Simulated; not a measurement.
# Timings for BSi4PH12: PBE, CCSD(T) and more

BSi4PH12 has 18 atoms, and is taken here with a charge of +1 and with spin multiplicity 2. A run at the CCSD(T)/def2-SVP level (164 basis functions) took 2.3 min, on 4 threads of an Arm Neoverse V2, building on an earlier run. Every run below took under five minutes.

Neighbour distances include: Si–P 2.29 Å, Si–Si 2.35 to 2.36 Å, B–P 1.93 Å, B–Si 2.03 Å. Single points, computed with an electronic-structure code. Settings: unrestricted; no search from other starts. Each run used 4 threads of an Arm Neoverse V2.

| Method | Basis | Energy (hartree) | Correlation energy (hartree) | Wall time | Notes |
| --- | --- | --- | --- | --- | --- |
| PBE-D4 | def2-TZVP (288 functions) | −1530.33660 | – | 11 s | started from an earlier run |
| PBE0-D4 | def2-TZVP (288 functions) | −1530.48918 | – | 28 s |  |
| r²SCANh-D4 | def2-TZVP (288 functions) | −1530.97413 | – | 39 s | started from an earlier run |
| CCSD(T) | def2-SVP (164 functions) | −1528.07565 | −0.74532 | 2.3 min | 26 frozen orbitals; started from an earlier run |

No ratio to PBE-D4/def2-TZVP is drawn for PBE0-D4/def2-TZVP, r²SCANh-D4/def2-TZVP or CCSD(T)/def2-SVP, because of different settings or a start from an earlier run.

The CCSD(T)/def2-SVP run was launched with `dft run in.yaml --threads 4 --pin off --events-out ev --progress --plain --max-ram 4787MiB`.

Each time is the wall time of a single run on a host shared with other jobs, which makes it rough. The program was a development build of December 2026, and later builds may differ in speed. The results hold for the settings shown, and need not be converged.
